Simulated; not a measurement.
# The cost of calculations on AlBSiH4O

AlBSiH4O has 8 atoms, and is taken here as neutral and with spin multiplicity 1. A run at the CCSD(T)/def2-TZVPP level (202 basis functions) finished in 51 s, on 2 threads of an Arm Neoverse V2. Every run below took under a minute.

Neighbour distances include: Al–Si 2.68 Å, Al–O 2.10 Å, B–Si 1.91 Å, B–O 1.44 Å. Single points, run with an electronic-structure code. Settings: def2-TZVPP (202 functions). Each one ran with 2 threads of an Arm Neoverse V2.
- PBE-D4: 2.4 s; energy −634.04830 hartree
- r²SCAN-D4: 5.5 s; energy −634.33735 hartree
- B3LYP-D4: 3.1 s; energy −634.50986 hartree
- PBE0-D4: 3.3 s; energy −634.10014 hartree, HOMO–LUMO gap 3.41 eV
- ωB97M-V: 11 s; energy −634.37087 hartree
- CCSD(T) (12 frozen orbitals): 51 s; energy −633.36306 hartree, correlation energy −0.60013 hartree

At the same numerical settings on the same kind of machine, r²SCAN-D4 took about 2.3 times as long as PBE-D4, ωB97M-V about 4.6 times and CCSD(T) about 21 times.

The CCSD(T) run was launched with `dft run in.yaml --threads 2 --pin off --events-out ev --progress --plain --max-ram 4352MiB`.

Times are wall-clock times, each measured once on a host shared with other jobs, which makes it rough. The times of the program are those of a development build of December 2026. Unless noted, its times include a search for a lower state from other starts. The results hold for the settings shown, and need not be converged.
